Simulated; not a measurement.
# How long does r²SCAN take for SiN2Se?

SiN2Se (SMILES [N+][N+].[Si-2]=[Se]) has 4 atoms, and is taken here as neutral and with spin multiplicity 1. A run at the r²SCAN-D4/def2-SVP level (78 basis functions) finished in 1.1 s, on 1 thread of an Intel Xeon Platinum 8488C (Sapphire Rapids).

Neighbour distances: Si–Se 2.12 Å, N–N 1.11 Å. No bond of normal length joins N2 and SiSe, which come within 2.39 Å. Single points, run with an electronic-structure code. Each one ran with 1 thread of an Intel Xeon Platinum 8488C (Sapphire Rapids).

| Method | Basis | Energy (hartree) | Wall time | Notes |
| --- | --- | --- | --- | --- |
| r²SCAN-D4 | def2-SVP (78 functions) | −2799.99802 | 1.1 s | no search from other starts |
| HF | STO-3G (37 functions) | −2766.61664 | 0.22 s |  |

No ratio is drawn from the two times, since the runs differ in settings.

The r²SCAN-D4/def2-SVP run was launched with `dft run input.yaml --threads 1 --pin off --max-ram 2610MiB --events-out events.jsonl --progress --plain --runs-dir runs`.

Each time is the wall time of a single run on a shared host, where other jobs can slow it. The times of the program are those of a development build of December 2026. Unless noted, its times include a search for a lower state from other starts. The results hold for the settings shown, and need not be converged.
